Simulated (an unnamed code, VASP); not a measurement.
# How long does r²SCAN take for CsTlO?

The system is a crystal of composition CsTlO. A relaxation of cell and atoms at the r²SCAN+rVV10 level (6 atoms, 6×4×4 k mesh) finished in 3.9 h in VASP, with 1 MPI rank on an Intel Xeon.

Starting cell: 6 atoms, space group Pmmn, edges of 4.298, 5.926 and 7.718 Å, angles of 90°, 32.77 Å³ per atom. Relaxation of cell and atoms, run with VASP 6.6.1. Settings: plane waves to 660 eV with PAW (Cs_sv, O, Tl_d); a 6×4×4 k mesh; no spin polarisation. r²SCAN+rVV10 took 3.9 h with 1 MPI rank on an Intel Xeon. Result: relaxed volume 32.14 Å³/atom, gap 0.89 eV.

The time of r²SCAN+rVV10 includes a first relaxation with PBE, which took 71 min.

Starting cell: 6 atoms, space group Pmmn, edges of 3.896, 4.489 and 9.831 Å, angles of 90°, 28.66 Å³ per atom. Relaxation of cell and atoms, computed with the unnamed code. Settings: plane waves to 420 eV with PAW; a 6×6×2 k mesh; no spin polarisation; PBEsol. Result: relaxed volume 32.77 Å³/atom, gap 0.74 eV.

Each step of the r²SCAN+rVV10 run was launched with `mpirun -np 1 vasp_std > vasp.out`.

Times are wall-clock times, each measured once on a shared host, where other jobs can slow it. Gaps are read on the k mesh, which can miss the band edges. Results belong to these settings; their convergence is not shown here.
